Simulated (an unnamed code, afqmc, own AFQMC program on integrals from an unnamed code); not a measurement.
# How long does CCSD(T) take for GaSiHO?

GaSiHO has 4 atoms, and is taken here as neutral and with spin multiplicity 1. A run at the CCSD(T)/def2-QZVPP level (246 basis functions) took 6.4 min in the unnamed code, on 1 thread of an Arm Neoverse V1.

Neighbour distances: Ga–Si 2.34 Å, Ga–O 1.73 Å, O–H 0.95 Å. Single points, computed with the unnamed code.

| Method | Basis | Energy (hartree) | Correlation energy (hartree) | Wall time | Hardware | Notes |
| --- | --- | --- | --- | --- | --- | --- |
| BLYP | cc-pVDZ (64 functions) | −2290.14770 | – | 26 s | 1 thread, Arm Neoverse N1 | unrestricted |
| PBE | cc-pVDZ (64 functions) | −2289.56877 | – | 26 s | 1 thread, Arm Neoverse N1 | unrestricted |
| r²SCAN | cc-pVDZ (64 functions) | −2290.01017 | – | 42 s | 1 thread, Arm Neoverse N1 | unrestricted |
| HF | cc-pVDZ (64 functions) | −2287.55344 | – | 8.0 s | 1 thread, Arm Neoverse N1 | unrestricted |
| B3LYP | cc-pVDZ (64 functions) | −2290.15169 | – | 23 s | 1 thread, Arm Neoverse N1 | unrestricted |
| PBE0 | cc-pVDZ (64 functions) | −2289.63033 | – | 23 s | 1 thread, Arm Neoverse N1 | unrestricted |
| ωB97M-V | cc-pVDZ (64 functions) | −2289.93523 | – | 80 s | 1 thread, Arm Neoverse N1 | unrestricted |
| PBE-QIDH | cc-pVDZ (64 functions) | −2289.10298 | – | 17 s | 1 thread, Arm Neoverse N1 | 20 frozen orbitals; unrestricted |
| MP2 | 6-31G (53 functions) | −2287.61643 | −0.41097 | 11 s | 1 thread, Arm Neoverse N1 | no frozen orbitals; unrestricted; density fitting; also forces |
| RPA@PBE | cc-pVDZ (64 functions) | −2288.01574 | −0.50419 | 36 s | 1 thread, Arm Neoverse N1 | 20 frozen orbitals; unrestricted |
| CCSD(T) | cc-pVDZ (64 functions) | −2287.86845 | −0.35241 | 5.5 s | 1 thread, Arm Neoverse N1 | 20 frozen orbitals |
| CCSD(T) | def2-QZVPP (246 functions) | −2288.10515 | −0.46524 | 6.4 min | 1 thread, Arm Neoverse V1 | 20 frozen orbitals |

No ratio to PBE/cc-pVDZ is drawn for the higher levels, because of different hardware or settings or searches for a lower state. ⟨S²⟩ of the unrestricted determinant reaches 1.02, against 0.00 for a pure spin state.

The geometry is the same as above. Single point, computed with afqmc (an in-house AFQMC program). Settings: cc-pVDZ (64 functions); 14 correlated electrons; integrals made beforehand. AFQMC/HF (phaseless, with the HF trial state; statistical error 3.41 millihartree) result: energy −2287.87743 hartree.

The CCSD(T)/def2-QZVPP run was launched with `dft run in.yaml --threads 1 --pin off --events-out ev --progress --plain --max-ram 1843MiB`.

Each time is the wall time of a single run on a shared host, where other jobs can slow it. The unnamed code was a development build of December 2026, and later builds may differ in speed. Unless noted, its times include a search for a lower state from other starts. Results belong to these settings; their convergence is not shown here.
